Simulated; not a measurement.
# How long does CCSD(T) take for LiHCl?

LiHCl has 3 atoms, and is taken here as neutral and with spin multiplicity 2. A run at the CCSD(T)/def2-TZVPD level finished in 15 s, on 1 thread of an Arm Neoverse V1. Every run below took under a minute.

Neighbour distances: Li–Cl 1.84 Å, Cl–H 1.06 Å. Single point with forces, computed with an electronic-structure code. Settings: def2-TZVPD; unrestricted. CCSD(T) took 15 s on 1 thread of an Arm Neoverse V1. Result: energy −467.70733 hartree, correlation energy −0.26657 hartree.

Another geometry was used too. Neighbour distances: Li–Cl 2.52 Å, Cl–H 1.62 Å. Single point with forces, computed with an electronic-structure code. Settings: def2-TZVPD; unrestricted. HF took 2.5 s on 1 thread of an Arm Neoverse V2. Result: energy −467.48467 hartree, dipole 8.70 D.

The CCSD(T) run was launched with `dft run input.yaml --threads 1 --pin off --max-ram 2560MiB --backend cpu --events-out ev --progress --plain --runs-dir out`.

Each time is the wall time of a single run on a host shared with other jobs, which makes it rough. The program was a development build of December 2026, and later builds may differ in speed. Unless noted, its times include a search for a lower state from other starts. The results hold for the settings shown, and need not be converged.
